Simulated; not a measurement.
The cost of calculations on C3H8BNO

C3H8BNO has 14 atoms, and is taken here with a charge of +1 and with spin multiplicity 2. A run at the PBE0/6-31G* level (100 basis functions) took 7.0 s, on 4 threads of an Arm Neoverse V2. Every run below took under a minute.

Neighbour distances include: C–O 1.34 Å, C–N 1.46 Å, C–C 1.35 to 1.50 Å, B–C 1.52 Å. Single points, run with an electronic-structure code. Settings: restricted open-shell. Each one ran with 4 threads of an Arm Neoverse V2.

Method   Basis                        Energy (hartree)  Wall time
RPBE-D4  aug-cc-pVTZ (460 functions)  −273.73811        50 s
PBE0     6-31G* (100 functions)       −273.25227        7.0 s

No cost ratio is given, since the runs differ in settings.

The PBE0/6-31G* run was launched with:
    dft run in.yaml --threads 4 --pin off --events-out ev --progress --plain --max-ram 10444MiB

Times are wall-clock times, each measured once on a host shared with other jobs, which makes it rough. The times of the program are those of a development build of December 2026. Unless noted, its times include a search for a lower state from other starts. The results hold for the settings shown, and need not be converged.
